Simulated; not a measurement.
How long does CCSD(T) take for CH4BNO?

CH4BNO (SMILES BN=CO) has 8 atoms, and is taken here as neutral and with spin multiplicity 1. A run at the CCSD(T)/def2-TZVPP level (180 basis functions) finished in 69 s, on 2 threads of an Arm Neoverse N1. Every run below took under five minutes.

Neighbour distances include: C–O 1.34 Å, C–N 1.24 Å, B–N 1.36 Å, O–H 0.97 Å. Single points, run with an electronic-structure code. Each run used 2 threads of an Arm Neoverse N1.

Method        Basis                       Energy (hartree)  Correlation energy (hartree)  HOMO–LUMO gap (eV)  Dipole (D)  Wall time  Notes
LDA           def2-TZVPP (180 functions)  −193.78901        –                             5.28                –           1.6 s
revPBE-D4     def2-TZVPP (180 functions)  −195.38285        –                             5.47                –           2.5 s
B97M-V        def2-TZVPP (180 functions)  −195.40191        –                             6.01                –           11 s
r²SCAN-D4     def2-TZVPP (180 functions)  −195.31632        –                             5.93                1.37        6.5 s      also forces
CAM-B3LYP-D4  def2-TZVPP (180 functions)  −195.34251        –                             10.05               –           3.9 s
HSE06-D4      def2-TZVPP (180 functions)  −195.18816        –                             6.88                –           3.8 s
PBE0-D4       def2-TZVPP (180 functions)  −195.19847        –                             7.66                –           3.5 s
B2PLYP        def2-TZVPP (180 functions)  −195.27295        –                             –                   –           6.5 s      4 frozen orbitals
MP2           def2-QZVPP (348 functions)  −195.03785        −0.74865                      –                   –           22 s       4 frozen orbitals
RPA@PBE       def2-TZVPP (180 functions)  −195.35652        −1.12321                      –                   –           6.5 s      4 frozen orbitals
CCSD(T)       def2-TZVPP (180 functions)  −195.03106        −0.75087                      –                   –           69 s       4 frozen orbitals

On like hardware and at like settings, B2PLYP/def2-TZVPP took about 4.2 times as long as LDA/def2-TZVPP, RPA@PBE/def2-TZVPP about 4.2 times and CCSD(T)/def2-TZVPP about 45 times. No ratio to LDA/def2-TZVPP is drawn for r²SCAN-D4/def2-TZVPP or MP2/def2-QZVPP, since the runs differ in settings.

The CCSD(T)/def2-TZVPP run was launched with:
    dft run in.yaml --threads 2 --pin off --events-out ev --progress --plain --max-ram 4352MiB

Times are wall-clock times, each measured once on a host shared with other jobs, which makes it rough. The program was a development build of December 2026, and later builds may differ in speed. Unless noted, its times include a search for a lower state from other starts. The results hold for the settings shown, and need not be converged.
